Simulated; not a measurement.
# In3H7O8: results and run times by method

In3H7O8 has 18 atoms, and is taken here with a charge of +1 and with spin multiplicity 2. A run at the PBE0-D4/def2-SVP level (225 basis functions) needed 30 s, on 4 threads of an Arm Neoverse V2. Every run below took under a minute.

Neighbour distances: In–In 2.97 to 3.27 Å, In–O 2.01 to 2.32 Å, O–H 0.98 Å. Single points, run with an electronic-structure code. Settings: def2-SVP (225 functions); unrestricted; no search from other starts; core potential. Each run used 4 threads of an Arm Neoverse V2.

| Method | Energy (hartree) | Wall time | Notes |
| --- | --- | --- | --- |
| PBE-D4 | −1175.23556 | 13 s | started from an earlier run |
| B97M-V | −1175.62783 | 58 s | started from an earlier run |
| PBE0-D4 | −1175.16855 | 30 s |  |

No ratio to PBE-D4 is drawn for B97M-V or PBE0-D4, because of different settings or a start from an earlier run.

The PBE0-D4 run was launched with `dft run in.yaml --threads 4 --pin off --events-out ev --progress --plain --max-ram 6963MiB`.

Times are wall-clock times, each measured once on a shared host, where other jobs can slow it. The program was a development build of December 2026, and later builds may differ in speed. The results hold for the settings shown, and need not be converged.
